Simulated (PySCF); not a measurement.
# C3H14Ge2OSi: results and run times by method

C3H14Ge2OSi (SMILES CC(C)[O][GeH2][GeH2][SiH3]) has 21 atoms, and is taken here as neutral and with spin multiplicity 1. An NMR calculation at the PBE0/pcSseg-1 level (244 basis functions) needed 85 s in PySCF, on 1 thread of an Arm Neoverse V2. Every run below took under five minutes.

Neighbour distances include: Ge–Ge 2.42 Å, Ge–Si 2.38 Å, Ge–O 1.79 Å, C–O 1.41 Å. NMR calculations, run with PySCF 2.14.0 (with in-house routines). Settings: pcSseg-1 (244 functions); density fitting. Each one ran with 1 thread of an Arm Neoverse V2.
- B97-2: 56 s; mean C shielding 142.5 ppm, mean H shielding 28.57 ppm, HOMO–LUMO gap 7.10 eV
- PBE0 (also field gradients): 85 s; mean C shielding 143.0 ppm, mean H shielding 28.44 ppm, HOMO–LUMO gap 7.35 eV

No cost ratio is given, since the runs differ in settings.

Each time is the wall time of a single run on a host shared with other jobs, which makes it rough. Results belong to these settings; their convergence is not shown here.
